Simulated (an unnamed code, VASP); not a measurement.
Timings for In4Al2As2P4: PBEsol, HSE06 and more

The system is an interface cell of composition In4Al2As2P4. A run at the HSE06 level (12 atoms, 4×4×1 k mesh) took 17 min in VASP, with 4 MPI ranks on an AMD EPYC 7R13 (Zen 3).

Cell: 12 atoms, edges of 4.012, 4.012 and 20.434 Å, angles of 90°, 90° and 120°. Single points with forces, stress and fields on a grid, computed with VASP 6.6.1. Settings: plane waves to 400 eV with PAW (Al, As, In_d, P); no spin polarisation.

Method  k mesh  Gap (eV)  Largest force (eV/Å)  Wall time  Hardware                            Notes
PBEsol  6×6×2   0.59      0.016                 2.5 min    1 MPI rank, AMD EPYC (Zen 5)
HSE06   4×4×1   1.44      0.062                 17 min     4 MPI ranks, AMD EPYC 7R13 (Zen 3)  PRECFOCK = Fast

No cost ratio is given, since the runs differ in hardware and settings. The time of HSE06 includes a first step with PBE, which took 58 s. A busy host probably lengthened the run of HSE06.

Another structure of this composition: 12 atoms, edges of 4.012, 5.674 and 12.522 Å, angles of 90°. Single points with forces, populations and analysis of states, computed with the unnamed code. Settings: a 4×3×1 k mesh; no spin polarisation. Each run used 7 threads of an Arm Neoverse V2.

Method  Basis        Gap (eV)  Largest force (eV/Å)
r²SCAN  PAW, 500 eV  1.46      0.079
HSE06   PAW, 420 eV  1.84      0.046

Each step of the HSE06 (VASP) run was launched with:
    mpirun -np 4 vasp_std > vasp.out

Times are wall-clock times, each measured once on a shared host, where other jobs can slow it. Gaps lie between the cell's highest filled and lowest empty level on the k mesh. The results hold for the settings shown, and need not be converged.
